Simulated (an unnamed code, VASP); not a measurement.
In3Ga5As5P3: results and run times by method

The system is a periodic cell of composition In3Ga5As5P3. A run at the HSE06 level (64 atoms, 1×1×1 k mesh) finished in 59 s in the unnamed code, on one NVIDIA GB300 GPU and 8 threads of an Arm Neoverse V2.

Cell: 64 atoms, space group P1, edges of 11.490 Å, angles of 90°, 23.70 Å³ per atom. Single points with forces, populations and analysis of states, run with the unnamed code. Settings: a 1×1×1 k mesh; no spin polarisation. Hardware for each run: one NVIDIA GB300 GPU and 8 threads of an Arm Neoverse V2.

Method  Basis        Gap (eV)  Largest force (eV/Å)  Wall time
r²SCAN  PAW, 500 eV  0.91      0.056                 8.5 s
HSE06   PAW, 420 eV  1.34      0.092                 59 s

No cost ratio is given, since the runs differ in settings.

The cell is the same as above. Single points with forces and stress, computed with VASP 6.6.1. Settings: plane waves to 520 eV with PAW (As, Ga_d, In_d, P); no spin polarisation.

Method  k mesh         Gap (eV)  Pressure (GPa)  Largest force (eV/Å)  Hardware                                           Notes
PBEsol  1×1×1 shifted  1.68      0.1             0.037                 4 MPI ranks, Intel Xeon Platinum 8375C (Ice Lake)  also fields on a grid
r²SCAN  1×1×1          0.90      0.5             0.053                 1 MPI rank, Intel Xeon

r²SCAN includes a first step with PBE.

The HSE06 run was launched with:
    dft run in.yaml --threads 8 --pin off --max-ram 118750MiB --runs-dir r --events-out ev --progress --plain --backend cuda --devices 0,

Each time is the wall time of a single run on a host shared with other jobs, which makes it rough. Other jobs may have used the GPU too. The times of the unnamed code are those of a development build of December 2026. Gaps are read on the k mesh, which can miss the band edges. Results belong to these settings; their convergence is not shown here.
